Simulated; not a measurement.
# How long does r²SCAN take for GeSiH3O2Cl?

GeSiH3O2Cl has 8 atoms, and is taken here as neutral and with spin multiplicity 1. A run at the r²SCAN-D4/def2-SVP level (111 basis functions) took 1.7 s, on 2 threads of an Intel Xeon 6975P-C (Granite Rapids).

Neighbour distances: Ge–Cl 2.16 Å, Ge–O 1.78 Å, Si–O 1.50 to 1.61 Å, Si–H 1.44 Å. No bond of normal length joins GeSiHO2Cl, H and H, which come within 0.78 Å. Single points, run with an electronic-structure code. Hardware for each run: 2 threads of an Intel Xeon 6975P-C (Granite Rapids).

| Method | Basis | Energy (hartree) | HOMO–LUMO gap (eV) | Wall time | Notes |
| --- | --- | --- | --- | --- | --- |
| r²SCAN-D4 | def2-SVP (111 functions) | −2978.27590 | 3.52 | 1.7 s | no search from other starts |
| HF | STO-3G (49 functions) | −2941.32611 | – | 0.32 s |  |

No cost ratio is given, since the runs differ in settings.

The r²SCAN-D4/def2-SVP run was launched with `dft run input.yaml --threads 2 --pin off --max-ram 4350MiB --events-out events.jsonl --progress --plain --runs-dir runs`.

Times are wall-clock times, each measured once on a shared host, where other jobs can slow it. The program was a development build of December 2026, and later builds may differ in speed. Unless noted, its times include a search for a lower state from other starts. Results belong to these settings; their convergence is not shown here.
